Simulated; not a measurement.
# What HF and r²SCAN cost for CH5BBe

CH5BBe has 8 atoms, and is taken here as neutral and with spin multiplicity 1. A run at the r²SCAN-D4/def2-SVP level (62 basis functions) finished in 2.8 s, on 1 thread of an AMD EPYC (Zen 3). Every run below took under ten seconds.

Neighbour distances include: B–C 1.39 Å, Be–C 2.10 Å, C–H 1.08 Å, B–H 1.14 Å. Single points, computed with an electronic-structure code. Each run used 1 thread of an AMD EPYC (Zen 3).

| Method | Basis | Energy (hartree) | Wall time | Notes |
| --- | --- | --- | --- | --- |
| r²SCAN-D4 | def2-SVP (62 functions) | −80.47029 | 2.8 s | no search from other starts |
| HF | STO-3G (20 functions) | −79.00410 | 0.28 s |  |

No ratio is drawn from the two times, since the runs differ in settings.

The r²SCAN-D4/def2-SVP run was launched with `dft run input.yaml --threads 1 --pin off --max-ram 2610MiB --events-out events.jsonl --progress --plain --runs-dir runs`.

Times are wall-clock times, each measured once on a host shared with other jobs, which makes it rough. The program was a development build of December 2026, and later builds may differ in speed. Unless noted, its times include a search for a lower state from other starts. The results hold for the settings shown, and need not be converged.
